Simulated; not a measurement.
# B2H4Te at 6 levels of theory: results, times and hardware

B2H4Te (SMILES BB[TeH]) has 7 atoms, and is taken here as neutral and with spin multiplicity 1. A run at the CCSD(T)/def2-TZVPP level (168 basis functions) took 48 s, on 2 threads of an Arm Neoverse V1.

Neighbour distances: B–Te 2.12 Å, B–B 1.63 Å, Te–H 1.66 Å, B–H 1.19 to 1.20 Å. Single points, computed with an electronic-structure code. Settings: def2-TZVPP (168 functions); core potential. Each one ran with 2 threads of an Arm Neoverse V1.

| Method | Energy (hartree) | Correlation energy (hartree) | HOMO–LUMO gap (eV) | Wall time | Notes |
| --- | --- | --- | --- | --- | --- |
| PBE-D4 | −320.00858 | – | – | 1.6 s |  |
| r²SCAN-D4 | −320.17405 | – | – | 3.9 s |  |
| B3LYP-D4 | −320.22000 | – | – | 2.4 s |  |
| PBE0-D4 | −320.04319 | – | 5.27 | 2.3 s |  |
| ωB97M-V | −320.03648 | – | – | 8.0 s |  |
| CCSD(T) | −319.38212 | −0.69833 | – | 48 s | 6 frozen orbitals |

At the same numerical settings on the same kind of machine, r²SCAN-D4 took about 2.5 times as long as PBE-D4, ωB97M-V about 5.0 times and CCSD(T) about 30 times.

The CCSD(T) run was launched with `dft run in.yaml --threads 2 --pin off --events-out ev --progress --plain --max-ram 4352MiB`.

Each time is the wall time of a single run on a host shared with other jobs, which makes it rough. The times of the program are those of a development build of December 2026. Unless noted, its times include a search for a lower state from other starts. Results belong to these settings; their convergence is not shown here.
